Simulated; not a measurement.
# LiBH4 at 3 levels of theory: results, times and hardware

The system is a crystal of composition LiBH4. A run at the r²SCAN level (12 atoms, 6×6×4 k mesh) finished in 33 s, on 4 threads of an Arm Neoverse V2. Every run below took under a minute.

Cell: 12 atoms, space group Cc, edges of 4.271, 4.271 and 7.398 Å, angles of 113.8°, 113.8° and 57.6°, 8.43 Å³ per atom. Single points, computed with an electronic-structure code. Settings: a 6×6×4 k mesh; no spin polarisation. Hardware for each run: 4 threads of an Arm Neoverse V2.
- LDA (plane waves to 420 eV with PAW; also forces, stress, bands on a path, DOS and populations): 17 s; gap 6.04 eV, pressure −1.9 GPa, largest force 0.118 eV/Å
- PBE (plane waves to 420 eV with PAW; started from an earlier run; also analysis of states): 2.8 s; gap 6.48 eV
- r²SCAN (plane waves to 500 eV with PAW; also forces, stress, bands on a path, DOS and populations): 33 s; gap 7.00 eV, pressure −1.1 GPa, largest force 0.125 eV/Å

No ratio to PBE is drawn for r²SCAN, since the runs differ in settings.

The r²SCAN run was launched with `dft run input.yaml --threads 4 --pin off --max-ram 8192MiB --backend cpu --events-out ev --progress --plain --runs-dir out`.

Times are wall-clock times, each measured once on a host shared with other jobs, which makes it rough. The program was a development build of December 2026, and later builds may differ in speed. Gaps are read on the k mesh, which can miss the band edges. Results belong to these settings; their convergence is not shown here.
